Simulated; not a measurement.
# Timings for Si2H7OCl: PBE and B3LYP

Si2H7OCl has 11 atoms, and is taken here as neutral and with spin multiplicity 1. A geometry optimisation at the B3LYP-D4/def2-SVP level (103 basis functions) took 25 s, on 2 threads of an Arm Neoverse V1.

Neighbour distances at the start: Si–Cl 2.13 Å, Si–Si 2.35 Å, Si–H 1.48 to 1.50 Å, O–H 0.97 to 0.98 Å. No bond of normal length joins Si2H5Cl and H2O, which come within 2.57 Å. Geometry optimisation, run with an electronic-structure code. Settings: def2-SVP (103 functions). B3LYP-D4 took 25 s on 2 threads of an Arm Neoverse V1. Result: energy −1118.33293 hartree, dipole 1.16 D.

Neighbour distances at the start: Si–Cl 2.13 Å, Si–Si 2.35 Å, Si–H 1.49 to 1.51 Å, O–H 0.98 to 0.99 Å. No bond of normal length joins Si2H5Cl and H2O, which come within 2.57 Å. Geometry optimisation, computed with an electronic-structure code. Settings: 6-31G* (86 functions). PBE-D4 took 18 s on 2 threads of an Arm Neoverse V1. Result: energy −1118.00932 hartree, dipole 2.06 D.

The B3LYP-D4/def2-SVP run was launched with `dft run input.yaml --threads 2 --pin off --max-ram 3072MiB --backend cpu --events-out ev --progress --plain --runs-dir out`.

Times are wall-clock times, each measured once on a shared host, where other jobs can slow it. The program was a development build of December 2026, and later builds may differ in speed. Unless noted, its times include a search for a lower state from other starts. Results belong to these settings; their convergence is not shown here.
